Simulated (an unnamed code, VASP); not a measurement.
How long does G₀W₀@PBE take for LuAs?

The system is a crystal of composition LuAs. A run at the G₀W₀@PBE level (2 atoms, 4×4×4 k mesh) needed 8.7 min in VASP, with 1 MPI rank on an Intel Xeon.

Cell: 2 atoms, space group F-43m, edges of 4.462 Å, angles of 60°, 31.42 Å³ per atom. Single points, computed with VASP 6.6.1. Settings: no spin polarisation. Each run used 1 MPI rank on an Intel Xeon.

Method       Basis                    k mesh  Gap (eV)  Pressure (GPa)  Wall time  Notes
PBE          PAW (As, Lu), 600 eV     4×4×4   1.64      1.2             22 s
r²SCAN       PAW (As, Lu), 660 eV     4×4×4   1.97      0.3             77 s
HSE06        PAW (As, Lu), 520 eV     4×4×4   2.37      1.1             27 min
PBE0         PAW (As, Lu), 520 eV     6×6×6   3.06      1.0             2.7 h      also fields on a grid
G₀W₀@LDA     PAW (As_GW, Lu), 500 eV  4×4×4   2.25      –               3.0 min    75 bands; screening to 80 eV; PRECFOCK = Fast
G₀W₀@PBE     PAW (As_GW, Lu), 500 eV  4×4×4   2.45      –               8.7 min    251 bands; screening to 140 eV; PRECFOCK = Fast
G₀W₀@r²SCAN  PAW (As_GW, Lu), 500 eV  4×4×4   2.61      –               11 min     251 bands; screening to 140 eV; PRECFOCK = Fast

No ratio to PBE is drawn for the higher levels, since the runs differ in settings. The 2.25 eV of G₀W₀@LDA is a quasiparticle gap; its starting point has 1.53 eV. The times of r²SCAN, HSE06 and PBE0 include a first step with PBE, which took 22 s, 12 s and 19 s. Of the 11 min for G₀W₀@r²SCAN, the GW step itself took 8.6 min.

The cell is the same as above. Single points with forces and stress, run with the unnamed code. Settings: a 6×6×6 k mesh; no spin polarisation.

Method  Basis        Gap (eV)  Pressure (GPa)  Notes
PBE     PAW, 420 eV  1.65      1.0             also fields on a grid
r²SCAN  PAW, 500 eV  1.98      0.0
HF      PAW, 420 eV  7.77      7.7             also bands on a path
PBE0    PAW, 420 eV  3.05      1.0             also bands on a path

With matching settings and hardware, PBE0 took about as long as HF. From PBE to PBE0 the gap goes from 1.65 to 3.05 eV.

The starting cell is the same as above. Relaxation of cell and atoms, computed with the unnamed code. Settings: plane waves to 420 eV with PAW; a 4×4×4 k mesh; no spin polarisation; HSE06. Result: relaxed volume 32.02 Å³/atom, gap 2.40 eV.

Starting cell: 2 atoms, space group F-43m, edges of 4.491 Å, angles of 60°, 32.03 Å³ per atom. Relaxations of cell and atoms, run with VASP 6.6.1. Settings: a 6×6×6 k mesh; no spin polarisation.

Method  Basis                 Relaxed volume (Å³/atom)  Gap (eV)  Wall time  Hardware
LDA     PAW (As, Lu), 600 eV  29.96                     1.46      72 s       1 MPI rank, Intel Xeon
r²SCAN  PAW (As, Lu), 660 eV  31.58                     1.98      6.8 min    1 MPI rank, AMD EPYC (Zen 5)

No cost ratio is given, since the runs differ in hardware and settings. The time of r²SCAN includes a first relaxation with PBE, which took 77 s.

Each step of the G₀W₀@PBE run was launched with:
    mpirun -np 1 vasp_std > vasp.out

Each time is the wall time of a single run on a shared host, where other jobs can slow it. The unnamed code was a development build of December 2026. Gaps are read on the k mesh, which can miss the band edges. Results belong to these settings; their convergence is not shown here.
